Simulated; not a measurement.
Timings for CH7OSi2: SVWN5 and PBE-QIDH

CH7OSi2 has 11 atoms, and is taken here with a charge of −1 and with spin multiplicity 1. A run at the PBE-QIDH/aug-cc-pVDZ level (163 basis functions) finished in 33 s, on 4 threads of an Arm Neoverse V1. Every run below took under a minute.

Neighbour distances: Si–O 1.63 to 1.64 Å, Si–C 1.86 Å, Si–H 1.49 Å, C–H 1.09 Å. Single point with forces, computed with an electronic-structure code. Settings: aug-cc-pVDZ (163 functions). SVWN5 took 3.3 s on 4 threads of an Arm Neoverse V1. Result: energy −693.30424 hartree.

Another geometry was used too. Neighbour distances: Si–O 1.63 to 1.73 Å, Si–C 1.82 Å, Si–H 1.38 to 1.52 Å, C–H 1.01 to 1.23 Å. The geometry need not be a minimum. Single point with forces, computed with an electronic-structure code. Settings: aug-cc-pVDZ (163 functions). PBE-QIDH (12 frozen orbitals) took 33 s on 4 threads of an Arm Neoverse V1. Result: energy −695.93574 hartree.

The PBE-QIDH run was launched with:
    dft run in.yaml --threads 4 --pin off --events-out ev --progress --plain --max-ram 10444MiB

Times are wall-clock times, each measured once on a shared host, where other jobs can slow it. The program was a development build of December 2026, and later builds may differ in speed. Unless noted, its times include a search for a lower state from other starts. The results hold for the settings shown, and need not be converged.
